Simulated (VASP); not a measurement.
# What PBE and r²SCAN cost for URh2Si2

The system is a crystal of composition URh2Si2. A run at the r²SCAN level (5 atoms, 5×5×7 k mesh) needed 77 min in VASP, with 4 MPI ranks on an Intel Xeon Platinum 8375C (Ice Lake).

Cell: 5 atoms, space group I4/mmm, edges of 5.752 Å, angles of 139.2°, 139.2° and 59.1°, 16.10 Å³ per atom. Single points with forces, stress and populations, run with VASP 6.6.1. Settings: a 5×5×7 k mesh; spin-polarised; symmetry off.

| Method | Basis | Gap (eV) | Pressure (GPa) | Largest force (eV/Å) | Net moment (μB) | Wall time | Hardware |
| --- | --- | --- | --- | --- | --- | --- | --- |
| PBE | PAW (Rh_pv, Si, U), 500 eV | none | 2.3 | 0.120 | 1.96 | 17 min | 1 MPI rank, Intel Xeon Platinum 8488C (Sapphire Rapids) |
| r²SCAN | PAW (Rh_pv, Si, U), 800 eV | none | 2.8 | 0.258 | 2.16 | 77 min | 4 MPI ranks, Intel Xeon Platinum 8375C (Ice Lake) |

No cost ratio is given, since the runs differ in hardware and settings. The time of r²SCAN includes a first step with PBE, which took 15 min.

Each step of the r²SCAN run was launched with `mpirun -np 4 vasp_std > vasp.out`.

Each time is the wall time of a single run on a host shared with other jobs, which makes it rough. Some runs may not have reached the lowest state. The results hold for the settings shown, and need not be converged.
